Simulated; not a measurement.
# How long does HSE06 take for Si63?

The system is a supercell of composition Si63 with a charge of −1 per cell. A run at the HSE06 level (63 atoms, 1×1×1 shifted k mesh) took 38 s, on one NVIDIA GB300 GPU and 8 threads of an Arm Neoverse V2. Every run below took under a minute.

Cell: 63 atoms, edges of 10.866 Å, angles of 90°, 20.36 Å³ per atom. Single points with forces and populations, run with an electronic-structure code. Settings: spin-polarised.
- PBE (plane waves to 420 eV with PAW; 1×1×1 shifted mesh; symmetry off; also analysis of states): 6.1 s on one NVIDIA H100 GPU and 2 threads of an AMD EPYC 7R13 (Zen 3); gap 0.09 eV, largest force 0.036 eV/Å, net moment 1.00 μB
- PBEsol (plane waves to 420 eV with PAW; 2×2×2 shifted mesh): 5.7 s on one NVIDIA H100 GPU and 2 threads of an AMD EPYC 7R13 (Zen 3); no gap, largest force 0.509 eV/Å, net moment 0.44 μB
- r²SCAN (plane waves to 500 eV with PAW; 1×1×1 shifted mesh; symmetry off; also analysis of states): 14 s on one NVIDIA H100 GPU and 2 threads of an AMD EPYC 7R13 (Zen 3); gap 0.28 eV, largest force 0.325 eV/Å, net moment 1.00 μB
- HSE06 (plane waves to 420 eV with PAW; 1×1×1 shifted mesh; symmetry off; also analysis of states): 38 s on one NVIDIA GB300 GPU and 8 threads of an Arm Neoverse V2; largest force 0.348 eV/Å

No ratio to PBE is drawn for r²SCAN or HSE06, since the runs differ in hardware or settings. At one k point in this cell, the results of HSE06 may be off.

The HSE06 run was launched with `dft run in.yaml --threads 8 --pin off --max-ram 118750MiB --runs-dir r --events-out ev --progress --plain --backend cuda --devices 0,`.

Each time is the wall time of a single run on a host shared with other jobs, which makes it rough. Other jobs may have used the GPU too. The program was a development build of December 2026, and later builds may differ in speed. With spin, its times can include a search for a lower state. Gaps lie between the cell's highest filled and lowest empty level on the k mesh. Some runs may not have reached the lowest state. The results hold for the settings shown, and need not be converged.
